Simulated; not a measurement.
# C2H4OSSe: results and run times by method

C2H4OSSe (SMILES O=C(S)C[SeH]) has 9 atoms, and is taken here as neutral and with spin multiplicity 1. A run at the CCSD(T)/def2-TZVPP level (239 basis functions) needed 2.6 min, on 4 threads of an Arm Neoverse V2.

Neighbour distances include: C–Se 1.96 Å, C–S 1.79 Å, C–O 1.20 Å, C–C 1.51 Å. Single points, computed with an electronic-structure code. Each one ran with 4 threads of an Arm Neoverse V2.

| Method | Basis | Energy (hartree) | Correlation energy (hartree) | HOMO–LUMO gap (eV) | Dipole (D) | Wall time | Notes |
| --- | --- | --- | --- | --- | --- | --- | --- |
| PBE-D4 | def2-TZVPP (239 functions) | −2952.96190 | – | 3.50 | 3.08 | 2.1 s | also forces |
| r²SCAN-D4 | def2-TZVPP (239 functions) | −2953.54262 | – | 3.93 | 3.23 | 4.3 s | also forces |
| B3LYP-D4 | def2-TZVPP (239 functions) | −2953.72843 | – | 5.24 | 3.24 | 4.1 s | also forces |
| PBE0-D4 | def2-TZVPP (239 functions) | −2953.07046 | – | 5.69 | – | 2.8 s |  |
| ωB97X-V | def2-TZVPP (239 functions) | −2953.32877 | – | 10.27 | – | 7.0 s |  |
| B2PLYP | def2-TZVPP (239 functions) | −2953.03541 | – | – | – | 4.9 s | 17 frozen orbitals |
| MP2 | def2-QZVPP (450 functions) | −2951.79948 | −1.36680 | – | – | 19 s | 17 frozen orbitals |
| CCSD(T) | def2-TZVPP (239 functions) | −2951.45390 | −1.08688 | – | – | 2.6 min | 17 frozen orbitals |

At the same numerical settings on the same kind of machine, r²SCAN-D4/def2-TZVPP took about 2.0 times as long as PBE-D4/def2-TZVPP, and B3LYP-D4/def2-TZVPP about 1.9 times. No ratio to PBE-D4/def2-TZVPP is drawn for the other higher levels, since the runs differ in settings.

The CCSD(T)/def2-TZVPP run was launched with `dft run in.yaml --threads 4 --pin off --events-out ev --progress --plain --max-ram 10444MiB`.

Each time is the wall time of a single run on a host shared with other jobs, which makes it rough. The times of the program are those of a development build of December 2026. Unless noted, its times include a search for a lower state from other starts. The results hold for the settings shown, and need not be converged.
